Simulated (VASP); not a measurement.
# The cost of calculations on Pt3Bi

The system is a crystal of composition Pt3Bi. A relaxation of cell and atoms at the r²SCAN level (4 atoms, 7×7×7 k mesh) finished in 5.5 min in VASP, with 1 MPI rank on an Intel Xeon. Every run below took under ten minutes.

Starting cell: 4 atoms, space group Fm-3m, edges of 4.702 Å, angles of 60°, 18.38 Å³ per atom. Relaxations of cell and atoms, run with VASP 6.6.1. Settings: no spin polarisation. Each one ran with 1 MPI rank on an Intel Xeon.

| Method | Basis | k mesh | Relaxed volume (Å³/atom) | Gap (eV) | Wall time |
| --- | --- | --- | --- | --- | --- |
| PBEsol | PAW (Bi_d, Pt), 500 eV | 6×6×6 | 17.52 | none | 55 s |
| r²SCAN | PAW (Bi_d, Pt), 550 eV | 7×7×7 | 17.85 | none | 5.5 min |

No ratio is drawn from the two times, since the runs differ in settings. The time of r²SCAN includes a first relaxation with PBE, which took 72 s.

Each step of the r²SCAN run was launched with `mpirun -np 1 vasp_std > vasp.out`.

Times are wall-clock times, each measured once on a shared host, where other jobs can slow it. The results hold for the settings shown, and need not be converged.
